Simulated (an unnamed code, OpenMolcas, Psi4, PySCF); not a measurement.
# COSe: results and run times by method

COSe has 3 atoms, and is taken here with a charge of +1 and with spin multiplicity 2. A run at the CCSD(T)/def2-TZVP level (110 basis functions) took 61 s in the unnamed code, on 1 thread of an Arm Neoverse V1.

Neighbour distances: C–Se 1.71 Å, C–O 1.15 Å. Single points, computed with the unnamed code. Settings: unrestricted. Each one ran with 1 thread of an Arm Neoverse V1.

| Method | Basis | Energy (hartree) | Correlation energy (hartree) | Wall time | Notes |
| --- | --- | --- | --- | --- | --- |
| BLYP | STO-3G (28 functions) | −2486.24623 | – | 2.9 s |  |
| PBE | STO-3G (28 functions) | −2485.85382 | – | 3.0 s |  |
| r²SCAN | STO-3G (28 functions) | −2486.43295 | – | 8.4 s |  |
| HF | STO-3G (28 functions) | −2484.53643 | – | 0.34 s |  |
| B3LYP | STO-3G (28 functions) | −2486.36323 | – | 3.6 s |  |
| PBE0 | STO-3G (28 functions) | −2486.06132 | – | 2.1 s |  |
| ωB97M-V | STO-3G (28 functions) | −2486.48488 | – | 28 s |  |
| B2PLYP | STO-3G (28 functions) | −2485.93797 | – | 2.6 s | 11 frozen orbitals |
| MP2 | STO-3G (28 functions) | −2484.68035 | −0.14392 | 0.42 s | 11 frozen orbitals |
| RPA@PBE | STO-3G (28 functions) | −2484.78187 | −0.27635 | 3.6 s | 11 frozen orbitals |
| CCSD(T) | STO-3G (28 functions) | −2484.71218 | −0.17575 | 0.82 s | 11 frozen orbitals |
| CCSD(T) | def2-TZVP (110 functions) | −2512.91437 | −0.62975 | 61 s | 11 frozen orbitals |
| CCSDT | STO-3G (28 functions) | −2484.71389 | −0.17746 | 5.4 s | 11 frozen orbitals |
| CCSDT(Q) | STO-3G (28 functions) | −2484.71469 | −0.17826 | 13 s | 11 frozen orbitals |
| full CI | STO-3G (28 functions) | −2484.71466 | – | 48 s | 11 frozen orbitals |

No ratio to PBE/STO-3G is drawn for the higher levels, because of different settings or searches for a lower state. ⟨S²⟩ of the unrestricted determinant reaches 0.92, against 0.75 for a pure spin state. CCSDT(Q)/STO-3G lies 2.51 millihartree below CCSD(T)/STO-3G.

The geometry is the same as above. Single points, run with Psi4 1.11. Settings: def2-TZVP (110 functions); unrestricted.

| Method | Energy (hartree) | Correlation energy (hartree) | Hardware | Notes |
| --- | --- | --- | --- | --- |
| PBE | −2514.08291 | – | 1 thread, Intel Xeon 6975P-C (Granite Rapids) | also forces |
| r²SCAN | −2514.48906 | – | 1 thread, Intel Xeon 6975P-C (Granite Rapids) | also forces |
| HF | −2512.28463 | – | 1 thread, AMD EPYC 7R43 (Zen 3) | also forces |
| HSE06 | −2514.14278 | – | 1 thread, AMD EPYC 7R43 (Zen 3) |  |
| B2PLYP | −2514.10577 | – | 1 thread, AMD EPYC 7R43 (Zen 3) | 11 frozen orbitals; density fitting for correlation |
| MP2 | −2512.87728 | −0.59265 | 1 thread, AMD EPYC 7R43 (Zen 3) | 11 frozen orbitals |
| MP3 | −2512.87106 | −0.58644 | 1 thread, AMD EPYC 7R43 (Zen 3) | 11 frozen orbitals |
| CCSD | −2512.88544 | −0.60081 | 1 thread, AMD EPYC 7R43 (Zen 3) | 11 frozen orbitals |

MP2 gives 99 % of the correlation energy of CCSD.

The geometry is the same as above. Single points, computed with PySCF 2.14.0. Settings: def2-TZVP (110 functions); unrestricted.

| Method | Energy (hartree) | Hardware | Notes |
| --- | --- | --- | --- |
| PBE | −2514.08291 | 1 thread, Arm Neoverse V1 |  |
| r²SCAN | −2514.48948 | 1 thread, Arm Neoverse N1 |  |
| B3LYP | −2514.58965 | 1 thread, Arm Neoverse N1 |  |
| B2PLYP | −2514.10575 | 1 thread, Arm Neoverse N1 | 11 frozen orbitals |

The geometry is the same as above. Single points, run with OpenMolcas 26.06. Settings: def2-TZVP (110 functions); unrestricted. Each one ran with 1 thread of an Arm Neoverse V1.

| Method | Energy (hartree) |
| --- | --- |
| PBE | −2514.08291 |
| r²SCAN | −2514.48931 |
| HF | −2512.28463 |
| B3LYP | −2514.58966 |

The CCSD(T)/def2-TZVP run was launched with `dft run molecule.yaml --threads 1 --pin off --max-ram 3480MiB --events-out events.jsonl --progress --plain --runs-dir runs`.

Times are wall-clock times, each measured once on a shared host, where other jobs can slow it. The times of the unnamed code are those of a development build of December 2026. Unless noted, its times include a search for a lower state from other starts. Results belong to these settings; their convergence is not shown here.
